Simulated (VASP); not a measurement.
# Timings for NdH2: PBE, HSE06 and more

The system is a crystal of composition NdH2. A run at the HSE06 level (3 atoms, 4×4×4 k mesh) needed 11 min in VASP, with 1 MPI rank on an Intel Xeon Platinum 8488C (Sapphire Rapids).

Cell: 3 atoms, space group Fm-3m, edges of 3.868 Å, angles of 60°, 13.64 Å³ per atom. Single points, computed with VASP 6.6.1.

| Method | Basis | k mesh | Gap (eV) | Pressure (GPa) | Net moment (μB) | Wall time | Hardware | Notes |
| --- | --- | --- | --- | --- | --- | --- | --- | --- |
| PBE | PAW (H, Nd), 600 eV | 7×7×7 | – | −2.8 | 0.00 | 79 s | 1 MPI rank, Intel Xeon Platinum 8375C (Ice Lake) | spin-polarised; total moment held; also populations |
| PBEsol | PAW (H, Nd), 600 eV | 6×6×6 | none | −5.7 | – | 13 s | 1 MPI rank, AMD EPYC (Zen 5) | no spin polarisation |
| r²SCAN | PAW (H, Nd), 800 eV | 8×8×8 | none | 0.9 | 3.72 | 5.9 min | 1 MPI rank, AMD EPYC (Zen 5) | spin-polarised; also populations |
| HF | PAW (H, Nd), 520 eV | 4×4×4 | none | 6.8 | 3.59 | 18 min | 1 MPI rank, Intel Xeon | spin-polarised; also populations and fields on a grid |
| HSE06 | PAW (H, Nd), 520 eV | 4×4×4 | none | −0.9 | 3.59 | 11 min | 1 MPI rank, Intel Xeon Platinum 8488C (Sapphire Rapids) | spin-polarised; also populations |
| PBE0 | PAW (H, Nd), 520 eV | 4×4×4 | none | −1.0 | 3.59 | 8.3 min | 1 MPI rank, Intel Xeon Platinum 8488C (Sapphire Rapids) | spin-polarised; also populations and fields on a grid |

No ratio to PBE is drawn for r²SCAN, HSE06 or PBE0, since the runs differ in hardware and settings. The times of r²SCAN, HF, HSE06 and PBE0 include a first step with PBE, which took 87 s, 19 s, 17 s and 17 s.

Each step of the HSE06 run was launched with `mpirun -np 1 vasp_std > vasp.out`.

Times are wall-clock times, each measured once on a host shared with other jobs, which makes it rough. The 4×4×4 mesh is coarse, and a denser one would cost more. Some runs may not have reached the lowest state. The results hold for the settings shown, and need not be converged.
